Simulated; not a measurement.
How long does r²SCAN take for C3H5LiZn?

C3H5LiZn has 10 atoms, and is taken here as neutral and with spin multiplicity 1. A run at the r²SCAN-D4/def2-SVP level (107 basis functions) finished in 2.3 s, on 2 threads of an Arm Neoverse V1. Every run below took under ten seconds.

Neighbour distances include: Li–Zn 2.59 Å, C–C 1.20 to 1.44 Å, Li–C 2.18 to 2.47 Å, C–H 1.05 to 1.09 Å. Single points, computed with an electronic-structure code. Each one ran with 2 threads of an Arm Neoverse V1.

Method     Basis                     Energy (hartree)  Wall time  Notes
r²SCAN-D4  def2-SVP (107 functions)  −1903.66136       2.3 s      no search from other starts
HF         STO-3G (43 functions)     −1879.56123       1.1 s

No ratio is drawn from the two times, since the runs differ in settings.

The r²SCAN-D4/def2-SVP run was launched with:
    dft run input.yaml --threads 2 --pin off --max-ram 4350MiB --events-out events.jsonl --progress --plain --runs-dir runs

Times are wall-clock times, each measured once on a host shared with other jobs, which makes it rough. The program was a development build of December 2026, and later builds may differ in speed. Unless noted, its times include a search for a lower state from other starts. The results hold for the settings shown, and need not be converged.
